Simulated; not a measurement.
# CH5BrS at 11 levels of theory: results, times and hardware

CH5BrS (SMILES Br.CS) has 8 atoms, and is taken here as neutral and with spin multiplicity 1. A run at the CCSD(T)/def2-TZVPPD level (230 basis functions) finished in 30 s, on 4 threads of an Intel Xeon 6975P-C (Granite Rapids).

Neighbour distances: C–S 1.81 Å, Br–H 1.46 Å, S–H 1.34 Å, C–H 1.09 Å. No bond of normal length joins HBr and CH4S, which come within 2.18 Å. Single points, run with an electronic-structure code. Each run used 4 threads of an Intel Xeon 6975P-C (Granite Rapids).

| Method | Basis | Energy (hartree) | Correlation energy (hartree) | HOMO–LUMO gap (eV) | Wall time | Notes |
| --- | --- | --- | --- | --- | --- | --- |
| BLYP-D4 | def2-TZVPPD (230 functions) | −3013.49980 | – | – | 1.4 s |  |
| PBE-D4 | def2-TZVPPD (230 functions) | −3012.88053 | – | – | 1.1 s |  |
| B97M-V | def2-TZVPPD (230 functions) | −3012.93045 | – | – | 3.9 s |  |
| r²SCAN-D4 | def2-TZVPPD (230 functions) | −3013.42622 | – | – | 2.0 s |  |
| HF | STO-3G (37 functions) | −2978.12696 | – | – | 0.10 s |  |
| HSE06-D4 | def2-TZVPPD (230 functions) | −3013.00414 | – | – | 2.7 s |  |
| PBE0-D4 | def2-TZVPPD (230 functions) | −3013.01028 | – | 7.17 | 1.7 s |  |
| ωB97M-V | def2-TZVPPD (230 functions) | −3013.29135 | – | – | 3.8 s |  |
| B2PLYP | def2-TZVPPD (230 functions) | −3012.94238 | – | – | 3.1 s | 15 frozen orbitals |
| MP2 | def2-QZVPPD (405 functions) | −3011.82397 | −1.00863 | – | 10 s | 15 frozen orbitals |
| CCSD(T) | def2-TZVPPD (230 functions) | −3011.48583 | −0.73228 | – | 30 s | 15 frozen orbitals |

At the same numerical settings on the same kind of machine, ωB97M-V/def2-TZVPPD took about 3.6 times as long as PBE-D4/def2-TZVPPD, B2PLYP/def2-TZVPPD about 2.9 times and CCSD(T)/def2-TZVPPD about 29 times. No ratio to PBE-D4/def2-TZVPPD is drawn for MP2/def2-QZVPPD, since the runs differ in settings.

The CCSD(T)/def2-TZVPPD run was launched with `dft run in.yaml --threads 4 --pin off --events-out ev --progress --plain --max-ram 9574MiB`.

Each time is the wall time of a single run on a host shared with other jobs, which makes it rough. The times of the program are those of a development build of December 2026. Unless noted, its times include a search for a lower state from other starts. Results belong to these settings; their convergence is not shown here.
